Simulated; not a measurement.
What PBE and r²SCAN cost for InAl3

The system is a crystal of composition InAl3. A relaxation of cell and atoms at the r²SCAN level (8 atoms, 8×8×8 k mesh) finished in 2.2 min, on 1 thread of an Intel Xeon at 2.5 GHz (Skylake/Cascade Lake). Every run below took under five minutes.

Starting cell: 8 atoms, space group Pm-3m, edges of 5.904 Å, angles of 60°, 18.19 Å³ per atom. Relaxation of cell and atoms, computed with an electronic-structure code. Further output: fields on a grid. Settings: plane waves to 500 eV with PAW; an 8×8×8 k mesh; no spin polarisation. r²SCAN took 2.2 min on 1 thread of an Intel Xeon at 2.5 GHz (Skylake/Cascade Lake). Result: relaxed volume 18.45 Å³/atom, no gap.

Starting cell: 8 atoms, space group Pm-3m, edges of 5.982 Å, angles of 60°, 18.92 Å³ per atom. Relaxation of cell and atoms, computed with an electronic-structure code. Settings: plane waves to 420 eV with PAW; an 8×8×8 k mesh; no spin polarisation. PBE took 18 s on 1 thread of an Intel Xeon 6975P-C (Granite Rapids). Result: relaxed volume 19.28 Å³/atom, no gap.

The r²SCAN run was launched with:
    dft run input.yaml --threads 1 --pin off --max-ram 2560MiB --backend cpu --events-out ev --progress --plain --runs-dir out

Each time is the wall time of a single run on a shared host, where other jobs can slow it. The program was a development build of December 2026, and later builds may differ in speed. Results belong to these settings; their convergence is not shown here.
